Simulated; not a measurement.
# AlBHS at 2 levels of theory: results, times and hardware

AlBHS has 4 atoms, and is taken here with a charge of −1 and with spin multiplicity 1. A run at the r²SCAN-D4/def2-SVPD level (79 basis functions) finished in 2.1 s, on 1 thread of an Arm Neoverse V1. Every run below took under ten seconds.

Neighbour distances: Al–S 2.12 Å, Al–B 2.00 Å, B–H 1.22 Å. Single points, run with an electronic-structure code. Each run used 1 thread of an Arm Neoverse V1.

| Method | Basis | Energy (hartree) | Wall time | Notes |
| --- | --- | --- | --- | --- |
| r²SCAN-D4 | def2-SVPD (79 functions) | −665.76545 | 2.1 s | no search from other starts |
| HF | STO-3G (24 functions) | −656.78735 | 0.10 s |  |

No ratio is drawn from the two times, since the runs differ in settings.

The r²SCAN-D4/def2-SVPD run was launched with `dft run input.yaml --threads 1 --pin off --max-ram 2610MiB --events-out events.jsonl --progress --plain --runs-dir runs`.

Times are wall-clock times, each measured once on a host shared with other jobs, which makes it rough. The times of the program are those of a development build of December 2026. Unless noted, its times include a search for a lower state from other starts. Results belong to these settings; their convergence is not shown here.
